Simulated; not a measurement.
# How long does CCSD(T) take for CH4N?

CH4N has 6 atoms, and is taken here as neutral and with spin multiplicity 2. A run at the CCSD(T)/def2-TZVPP level (118 basis functions) needed 16 s, on 2 threads of an Arm Neoverse V1. Every run below took under a minute.

Neighbour distances: C–N 1.56 Å, N–H 1.01 to 1.02 Å, C–H 1.11 Å. Single points, run with an electronic-structure code. Settings: def2-TZVPP (118 functions); unrestricted. Each run used 2 threads of an Arm Neoverse V1.
- PBE-D4: 1.3 s; energy −95.01037 hartree
- r²SCAN-D4: 2.8 s; energy −95.07783 hartree
- B3LYP-D4: 1.4 s; energy −95.14236 hartree
- PBE0-D4: 1.4 s; energy −95.01934 hartree
- ωB97M-V: 4.6 s; energy −95.08105 hartree
- CCSD(T) (2 frozen orbitals): 16 s; energy −94.93619 hartree, correlation energy −0.40558 hartree

No ratio to PBE-D4 is drawn for the higher levels, because of different settings or searches for a lower state.

The CCSD(T) run was launched with `dft run in.yaml --threads 2 --pin off --events-out ev --progress --plain --max-ram 4352MiB`.

Each time is the wall time of a single run on a host shared with other jobs, which makes it rough. The times of the program are those of a development build of December 2026. Unless noted, its times include a search for a lower state from other starts. The results hold for the settings shown, and need not be converged.
